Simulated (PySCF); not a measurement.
# Timings for C4H10BF5: BHandHLYP and PBE0

C4H10BF5 (SMILES F.F.F.F.FC1=CBCC1) has 20 atoms, and is taken here as neutral and with spin multiplicity 1. An NMR calculation at the PBE0/pcSseg-1 level (220 basis functions) took 53 s in PySCF, on 1 thread of an Arm Neoverse V2. Every run below took under a minute.

Neighbour distances include: C–F 1.34 Å, C–C 1.35 to 1.54 Å, B–C 1.54 to 1.58 Å, F–H 0.95 to 0.97 Å. No bond of normal length joins its 5 pieces, which come within 1.61 Å. NMR calculations with field gradients, run with PySCF 2.14.0 (with in-house routines). Settings: density fitting. Each one ran with 1 thread of an Arm Neoverse V2.

| Method | Basis | Mean C shielding (ppm) | Mean H shielding (ppm) | HOMO–LUMO gap (eV) | Wall time | Notes |
| --- | --- | --- | --- | --- | --- | --- |
| BHandHLYP | def2-SVP (190 functions) | 100.7 | 26.52 | 8.83 | 37 s | continuum solvent, acetonitrile |
| PBE0 | pcSseg-1 (220 functions) | 84.7 | 26.26 | 6.75 | 53 s |  |

No ratio is drawn from the two times, since the runs differ in settings.

Each time is the wall time of a single run on a host shared with other jobs, which makes it rough. The results hold for the settings shown, and need not be converged.
